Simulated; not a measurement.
# Timings for C5H3BrO3: r²SCAN, CCSD(T) and more

C5H3BrO3 (SMILES O=C1C=C(Br)C(=O)OC1) has 12 atoms, and is taken here as neutral and with spin multiplicity 1. A run at the CCSD(T)/def2-SVP level (159 basis functions) took 70 s, on 4 threads of an Arm Neoverse V2. Every run below took under five minutes.

Neighbour distances: C–Br 1.88 Å, C–O 1.20 to 1.42 Å, C–C 1.35 to 1.52 Å, C–H 1.09 to 1.10 Å. Single points, computed with an electronic-structure code. Hardware for each run: 4 threads of an Arm Neoverse V2.

| Method | Basis | Energy (hartree) | Correlation energy (hartree) | Wall time | Notes |
| --- | --- | --- | --- | --- | --- |
| MP2 | def2-TZVPP (338 functions) | −2989.96022 | −1.73032 | 12 s | 17 frozen orbitals |
| CCSD(T) | def2-SVP (159 functions) | −2988.90973 | −1.48476 | 70 s | 17 frozen orbitals |

No cost ratio is given, since the runs differ in settings.

Another geometry was used too. Neighbour distances: C–Br 1.87 Å, C–O 1.20 to 1.42 Å, C–C 1.34 to 1.52 Å, C–H 1.08 to 1.10 Å. Single point, run with an electronic-structure code. Settings: def2-SVP (159 functions); no search from other starts. r²SCAN-D4 took 2.2 s on 4 threads of an Arm Neoverse V2. Result: energy −2991.29620 hartree.

The CCSD(T)/def2-SVP run was launched with `dft run input.yaml --threads 4 --pin off --max-ram 7830MiB --events-out events.jsonl --progress --plain --runs-dir runs`.

Times are wall-clock times, each measured once on a shared host, where other jobs can slow it. The program was a development build of December 2026, and later builds may differ in speed. Unless noted, its times include a search for a lower state from other starts. The results hold for the settings shown, and need not be converged.
